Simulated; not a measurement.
# Timings for ZnIn31As32H: PBEsol and HSE06

The system is a supercell of composition ZnIn31As32H with a charge of −1 per cell. A run at the HSE06 level (65 atoms, 1×1×1 shifted k mesh) needed 2.0 min, on one NVIDIA GB200 GPU and 8 threads of an Arm Neoverse V2. Every run below took under five minutes.

Cell: 65 atoms, edges of 12.175 Å, angles of 90°, 27.76 Å³ per atom. Single point with forces, populations and analysis of states, run with an electronic-structure code. Settings: plane waves to 420 eV with PAW; a 1×1×1 shifted k mesh; spin-polarised; symmetry off. HSE06 took 2.0 min on one NVIDIA GB200 GPU and 8 threads of an Arm Neoverse V2. Result: largest force 0.510 eV/Å.

At one k point in this cell, the results of HSE06 may be off. The forces show that the atoms are well away from equilibrium.

Starting cell: 65 atoms, edges of 12.175 Å, angles of 90°, 27.76 Å³ per atom. Its atoms' positions may differ from those above. Relaxation of the atoms, run with an electronic-structure code. Further output: populations. Settings: plane waves to 420 eV with PAW; a 1×1×1 shifted k mesh; spin-polarised; symmetry off. PBEsol took 11 s on one NVIDIA GB200 GPU and 8 threads of an Arm Neoverse V2. Result: gap 0.03 eV, net moment 0.58 μB.

The HSE06 run was launched with `dft run in.yaml --threads 8 --pin off --max-ram 118750MiB --runs-dir r --events-out ev --progress --plain --backend cuda --devices 0, --max-vram 170GiB`.

Each time is the wall time of a single run on a host shared with other jobs, which makes it rough. Other jobs may have used the GPU too. The program was a development build of December 2026, and later builds may differ in speed. With spin, its times can include a search for a lower state. Gaps lie between the cell's highest filled and lowest empty level on the k mesh. The results hold for the settings shown, and need not be converged.
